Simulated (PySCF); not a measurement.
# CH7NO2Si2: results and run times by method

CH7NO2Si2 has 13 atoms, and is taken here as neutral and with spin multiplicity 1. A run at the PBE0/def2-SVP level (127 basis functions) finished in 5.2 s in PySCF, on 1 thread of an Arm Neoverse V1.

Neighbour distances include: Si–Si 2.77 Å, Si–O 1.62 to 1.65 Å, Si–N 1.72 Å, Si–C 1.92 Å. NMR calculation with field gradients, run with PySCF 2.14.0 (with in-house routines). Settings: pcSseg-1 (151 functions); density fitting; continuum solvent, chloroform. WP04 took 16 s on 1 thread of an Arm Neoverse V1. Result: mean C shielding 117.6 ppm, mean H shielding 28.68 ppm, HOMO–LUMO gap 7.44 eV.

The geometry is the same as above. Single point, run with PySCF 2.14.0 (with in-house routines). Settings: def2-SVP (127 functions); density fitting; continuum solvent, chloroform. PBE0 took 5.2 s on 1 thread of an Arm Neoverse V1. Result: energy −825.75255 hartree, HOMO–LUMO gap 8.20 eV, dipole 0.65 D.

Each time is the wall time of a single run on a shared host, where other jobs can slow it. The results hold for the settings shown, and need not be converged.
